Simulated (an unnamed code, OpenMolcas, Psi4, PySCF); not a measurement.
# How long does full CI take for NaI?

NaI (SMILES [Na][I]) has 2 atoms, and is taken here as neutral and with spin multiplicity 3, which need not be its ground state. A run at the full CI/STO-3G level (36 basis functions) needed 9.6 s in the unnamed code, on 1 thread of an Intel Xeon 6975P-C (Granite Rapids).

Neighbour distances: Na–I 2.71 Å. Single points, run with the unnamed code. Settings: unrestricted.

| Method | Basis | Energy (hartree) | Correlation energy (hartree) | Wall time | Hardware | Notes |
| --- | --- | --- | --- | --- | --- | --- |
| PBE | def2-TZVP (82 functions) | −459.81050 | – | 20 s | 1 thread, Arm Neoverse V1 | core potential |
| revPBE | def2-TZVP (82 functions) | −459.94075 | – | 21 s | 1 thread, Arm Neoverse V1 | core potential |
| r²SCAN | def2-TZVP (82 functions) | −460.02368 | – | 53 s | 1 thread, Arm Neoverse V1 | core potential |
| HF | def2-TZVP (82 functions) | −458.48736 | – | 6.0 s | 1 thread, Arm Neoverse V1 | core potential |
| B3LYP | def2-TZVP (82 functions) | −460.05150 | – | 16 s | 1 thread, Arm Neoverse V1 | core potential |
| HSE06 | def2-TZVP (82 functions) | −459.84587 | – | 17 s | 1 thread, Arm Neoverse V1 | core potential |
| PBE0 | def2-TZVP (82 functions) | −459.85243 | – | 15 s | 1 thread, Arm Neoverse V1 | core potential |
| B2PLYP | def2-TZVP (82 functions) | −459.70430 | – | 13 s | 1 thread, Arm Neoverse V1 | 5 frozen orbitals; core potential |
| MP2 | def2-TZVP (82 functions) | −459.12426 | −0.63690 | 7.8 s | 1 thread, Arm Neoverse V1 | 5 frozen orbitals; core potential |
| RPA@PBE | def2-TZVP (82 functions) | −459.32906 | −0.85628 | 33 s | 1 thread, Arm Neoverse V1 | 5 frozen orbitals; core potential |
| CCSD(T) | def2-TZVP (82 functions) | −459.11795 | −0.63059 | 37 s | 1 thread, Arm Neoverse V1 | 5 frozen orbitals; core potential |
| CCSDT | STO-3G (36 functions) | −7010.36211 | −0.04436 | 3.6 s | 1 thread, Intel Xeon 6975P-C (Granite Rapids) | 19 frozen orbitals |
| CCSDT(Q) | STO-3G (36 functions) | −7010.36196 | −0.04421 | 7.5 s | 1 thread, Intel Xeon 6975P-C (Granite Rapids) | 19 frozen orbitals |
| full CI | STO-3G (36 functions) | −7010.36195 | – | 9.6 s | 1 thread, Intel Xeon 6975P-C (Granite Rapids) | 19 frozen orbitals |

No ratio to PBE/def2-TZVP is drawn for the higher levels, because of different hardware or settings or searches for a lower state. MP2/def2-TZVP gives 101 % of the correlation energy of CCSD(T)/def2-TZVP.

The geometry is the same as above. Single points, run with Psi4 1.11. Settings: def2-TZVP (82 functions); unrestricted; core potential. Each run used 1 thread of an Intel Xeon at 2.5 GHz (Skylake/Cascade Lake).

| Method | Energy (hartree) | Correlation energy (hartree) | Dipole (D) | Notes |
| --- | --- | --- | --- | --- |
| PBE | −459.81050 | – | 3.00 | also forces |
| r²SCAN | −460.02340 | – | 3.47 | also forces |
| HF | −458.48736 | – | 4.41 |  |
| HSE06 | −459.86347 | – | 3.23 | also forces |
| B2PLYP | −459.70429 | – | – | 5 frozen orbitals; density fitting for correlation |
| MP2 | −459.12426 | −0.63690 | – | 5 frozen orbitals |
| MP3 | −459.09853 | −0.61117 | – | 5 frozen orbitals |
| CCSD | −459.10808 | −0.62073 | – | 5 frozen orbitals |

MP2 gives 103 % of the correlation energy of CCSD.

The geometry is the same as above. Single points, run with PySCF 2.14.0. Settings: def2-TZVP (82 functions); unrestricted; core potential. Each one ran with 1 thread of an Arm Neoverse V1.

| Method | Energy (hartree) | Correlation energy (hartree) | Dipole (D) | Notes |
| --- | --- | --- | --- | --- |
| PBE | −459.81050 | – | 3.00 |  |
| r²SCAN | −460.02369 | – | 3.47 |  |
| PBE0 | −459.85243 | – | 3.33 |  |
| B2PLYP | −459.70430 | – | – | 5 frozen orbitals |
| CCSD(T) | −459.11795 | −0.63059 | – | 5 frozen orbitals |

The geometry is the same as above. Single points, computed with OpenMolcas 26.06. Settings: def2-TZVP (82 functions); unrestricted; core potential. Each one ran with 1 thread of an Arm Neoverse V2.

| Method | Energy (hartree) | Dipole (D) |
| --- | --- | --- |
| PBE | −459.81050 | 3.00 |
| r²SCAN | −460.02368 | 3.47 |
| HF | −458.48736 | 4.41 |
| PBE0 | −459.85243 | 3.33 |

The full CI/STO-3G run was launched with `dft run job.yaml --threads 1 --pin off --max-ram 3480MiB --events-out events.jsonl --progress --plain --runs-dir runs`.

Each time is the wall time of a single run on a host shared with other jobs, which makes it rough. The times of the unnamed code are those of a development build of December 2026. Unless noted, its times include a search for a lower state from other starts. Results belong to these settings; their convergence is not shown here.
